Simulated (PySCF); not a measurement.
# What OPBE and PBE0 cost for C5H10B2O

C5H10B2O (SMILES C=CBOBC(=C)C) has 18 atoms, and is taken here as neutral and with spin multiplicity 1. An NMR calculation at the PBE0/pcSseg-1 level (186 basis functions) finished in 23 s in PySCF, on 1 thread of an Arm Neoverse V2. Every run below took under a minute.

Neighbour distances include: B–O 1.30 Å, C–C 1.33 to 1.50 Å, B–C 1.58 Å, C–H 1.08 to 1.09 Å. NMR calculations, computed with PySCF 2.14.0 (with in-house routines). Settings: density fitting. Each one ran with 1 thread of an Arm Neoverse V2.
- OPBE (pcSseg-1, 186 functions): 30 s; mean C shielding 70.7 ppm, mean H shielding 26.74 ppm, HOMO–LUMO gap 4.25 eV
- revPBE (IGLO-II, 236 functions; continuum solvent, chloroform; also field gradients and a triplet excitation): 26 s; mean C shielding 65.6 ppm, mean H shielding 27.24 ppm, HOMO–LUMO gap 4.19 eV
- PBE0 (pcSseg-1, 186 functions; also field gradients): 23 s; mean C shielding 64.0 ppm, mean H shielding 26.84 ppm, HOMO–LUMO gap 6.22 eV

No ratio to OPBE/pcSseg-1 is drawn for PBE0/pcSseg-1, since the runs differ in settings.

Each time is the wall time of a single run on a shared host, where other jobs can slow it. The results hold for the settings shown, and need not be converged.
